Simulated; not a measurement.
# What LDA and CCSD(T) cost for CH5BrO2Si

CH5BrO2Si (SMILES O[SiH2]C(O)Br) has 10 atoms, and is taken here as neutral and with spin multiplicity 1. A run at the CCSD(T)/def2-TZVPP level (253 basis functions) needed 4.4 min, on 4 threads of an Arm Neoverse V2. Every run below took under five minutes.

Neighbour distances include: C–Br 2.03 Å, Si–O 1.65 Å, Si–C 1.90 Å, C–O 1.37 Å. Single points, computed with an electronic-structure code. Hardware for each run: 4 threads of an Arm Neoverse V2.

| Method | Basis | Energy (hartree) | Correlation energy (hartree) | HOMO–LUMO gap (eV) | Dipole (D) | Wall time | Notes |
| --- | --- | --- | --- | --- | --- | --- | --- |
| LDA | def2-TZVPP (253 functions) | −3049.18052 | – | 4.83 | – | 1.4 s |  |
| BLYP-D4 | def2-TZVPP (253 functions) | −3055.34322 | – | 4.89 | – | 2.4 s |  |
| B97M-V | def2-TZVPP (253 functions) | −3054.76307 | – | 5.54 | – | 11 s |  |
| r²SCAN-D4 | def2-TZVPP (253 functions) | −3055.21362 | – | 5.43 | 0.98 | 5.0 s | also forces |
| HSE06-D4 | def2-TZVPP (253 functions) | −3054.71545 | – | 6.37 | – | 6.0 s |  |
| LC-ωPBE | def2-TZVPP (253 functions) | −3054.78865 | – | 12.09 | – | 3.5 s |  |
| PBE0-D4 | def2-TZVPP (253 functions) | −3054.72692 | – | 7.15 | – | 6.0 s |  |
| PBE-QIDH | def2-TZVPP (253 functions) | −3054.30132 | – | – | – | 7.5 s | 17 frozen orbitals |
| MP2 | def2-QZVPP (480 functions) | −3053.48793 | −1.43065 | – | – | 52 s | 17 frozen orbitals |
| RPA@PBE | def2-TZVPP (253 functions) | −3053.57145 | −1.65227 | – | – | 6.5 s | 17 frozen orbitals |
| CCSD(T) | def2-TZVPP (253 functions) | −3053.11188 | −1.12207 | – | – | 4.4 min | 17 frozen orbitals |

At the same numerical settings on the same kind of machine, PBE-QIDH/def2-TZVPP took about 5.4 times as long as LDA/def2-TZVPP, RPA@PBE/def2-TZVPP about 4.7 times and CCSD(T)/def2-TZVPP about 190 times. No ratio to LDA/def2-TZVPP is drawn for r²SCAN-D4/def2-TZVPP or MP2/def2-QZVPP, since the runs differ in settings.

The CCSD(T)/def2-TZVPP run was launched with `dft run in.yaml --threads 4 --pin off --events-out ev --progress --plain --max-ram 10444MiB`.

Each time is the wall time of a single run on a host shared with other jobs, which makes it rough. The times of the program are those of a development build of December 2026. Unless noted, its times include a search for a lower state from other starts. The results hold for the settings shown, and need not be converged.
